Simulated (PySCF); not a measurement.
# The cost of calculations on C7H14P

C7H14P (SMILES C[PH+](C1CC1)C1CC1) has 22 atoms, and is taken here with a charge of +1 and with spin multiplicity 1. An NMR calculation at the PBE0/pcSseg-1 level (213 basis functions) took 35 s in PySCF, on 1 thread of an Arm Neoverse V2. Every run below took under a minute.

Neighbour distances: C–P 1.78 to 1.80 Å, C–C 1.49 to 1.51 Å, P–H 1.41 Å, C–H 1.09 to 1.10 Å. NMR calculations, computed with PySCF 2.14.0 (with in-house routines). Settings: pcSseg-1 (213 functions); density fitting. Hardware for each run: 1 thread of an Arm Neoverse V2.

| Method | Mean C shielding (ppm) | Mean H shielding (ppm) | HOMO–LUMO gap (eV) | Wall time | Notes |
| --- | --- | --- | --- | --- | --- |
| B97-2 | 176.8 | 29.73 | 8.72 | 32 s |  |
| PBE0 | 178.4 | 29.63 | 9.32 | 35 s | continuum solvent, dichloromethane |

No ratio is drawn from the two times, since the runs differ in settings.

Times are wall-clock times, each measured once on a host shared with other jobs, which makes it rough. Results belong to these settings; their convergence is not shown here.
